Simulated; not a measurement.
What PBE and PBE0 cost for C2H8InN

C2H8InN has 12 atoms, and is taken here with a charge of +1 and with spin multiplicity 2. A run at the PBE0-D4/def2-TZVP level (191 basis functions) took 11 s, on 4 threads of an Arm Neoverse V2, building on an earlier run. Every run below took under a minute.

Neighbour distances: In–N 2.03 Å, In–C 2.16 Å, N–H 1.02 Å, C–H 1.10 Å. Single points, computed with an electronic-structure code. Settings: def2-TZVP (191 functions); unrestricted; no search from other starts; core potential; started from an earlier run. Each run used 4 threads of an Arm Neoverse V2.

Method     Energy (hartree)  Wall time
PBE-D4     −325.47906        3.1 s
r²SCAN-D4  −325.64447        9.0 s
PBE0-D4    −325.49060        11 s

No ratio to PBE-D4 is drawn for r²SCAN-D4 or PBE0-D4, because of a start from an earlier run.

The PBE0-D4 run was launched with:
    dft run in.yaml --threads 4 --pin off --events-out ev --progress --plain --max-ram 3916MiB

Times are wall-clock times, each measured once on a shared host, where other jobs can slow it. The times of the program are those of a development build of December 2026. The results hold for the settings shown, and need not be converged.
